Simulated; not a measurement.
# Timings for In5N5: PBE, RPA@PBE and more

In5N5 has 10 atoms, and is taken here with a charge of −1 and with spin multiplicity 2. A run at the RPA@PBE/def2-SVPD level (260 basis functions) needed 57 s, on 4 threads of an Arm Neoverse V1, building on an earlier run. Every run below took under a minute.

Neighbour distances: In–In 3.27 to 3.47 Å, In–N 2.14 to 2.61 Å, N–N 1.33 to 1.34 Å. Single points, computed with an electronic-structure code. Settings: unrestricted; no search from other starts; core potential; started from an earlier run. Each run used 4 threads of an Arm Neoverse V1.

| Method | Basis | Energy (hartree) | Correlation energy (hartree) | Wall time | Notes |
| --- | --- | --- | --- | --- | --- |
| PBE-D4 | def2-SVPD (260 functions) | −1224.09613 | – | 20 s |  |
| r²SCAN-D4 | def2-SVP (200 functions) | −1224.53455 | – | 30 s | also forces |
| PBE0-D4 | def2-SVPD (260 functions) | −1224.03297 | – | 33 s |  |
| MP2 | def2-SVPD (260 functions) | −1219.42506 | −1.36917 | 52 s | 25 frozen orbitals |
| RPA@PBE | def2-SVPD (260 functions) | −1219.97705 | −2.09531 | 57 s | 25 frozen orbitals |

No ratio to PBE-D4/def2-SVPD is drawn for the higher levels, because of different settings or a start from an earlier run.

The RPA@PBE/def2-SVPD run was launched with `dft run in.yaml --threads 4 --pin off --events-out ev --progress --plain --max-ram 6963MiB`.

Times are wall-clock times, each measured once on a host shared with other jobs, which makes it rough. The program was a development build of December 2026, and later builds may differ in speed. The results hold for the settings shown, and need not be converged.
